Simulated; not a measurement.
# What PBE and r²SCAN cost for AlAs

The system is a crystal of composition AlAs. A relaxation of the atoms and part of the cell at the r²SCAN level (2 atoms, 9×9×8 k mesh) finished in 17 s, on 8 threads of an Intel Xeon at 2.7 GHz.

Starting cell: 6 atoms, space group R3m, edges of 9.502 Å, angles of 23.5°, 19.98 Å³ per atom. Relaxation of cell and atoms, run with an electronic-structure code. Settings: plane waves to 420 eV with PAW; a 6×6×6 k mesh; no spin polarisation. PBE-D3(BJ) took 1.7 min on 1 thread of an Intel Xeon Gold 6455B (Sapphire Rapids). Result: relaxed volume 20.32 Å³/atom, no gap.

Starting cell: 2 atoms, edges of 4.007, 4.007 and 4.019 Å, angles of 60.1°, 90° and 120°, 22.84 Å³ per atom. Relaxation of the atoms and part of the cell, run with an electronic-structure code. Settings: plane waves to 500 eV with PAW; a 9×9×8 k mesh; no spin polarisation. r²SCAN took 17 s on 8 threads of an Intel Xeon at 2.7 GHz. Result: relaxed volume 22.81 Å³/atom, gap 1.87 eV.

The r²SCAN run was launched with `dft run input.yaml --threads 8 --pin off --max-ram 20480MiB --backend cpu --events-out ev --progress --plain --runs-dir out`.

Times are wall-clock times, each measured once on a shared host, where other jobs can slow it. The times of the program are those of a development build of December 2026. Gaps are read on the k mesh, which can miss the band edges. Results belong to these settings; their convergence is not shown here.
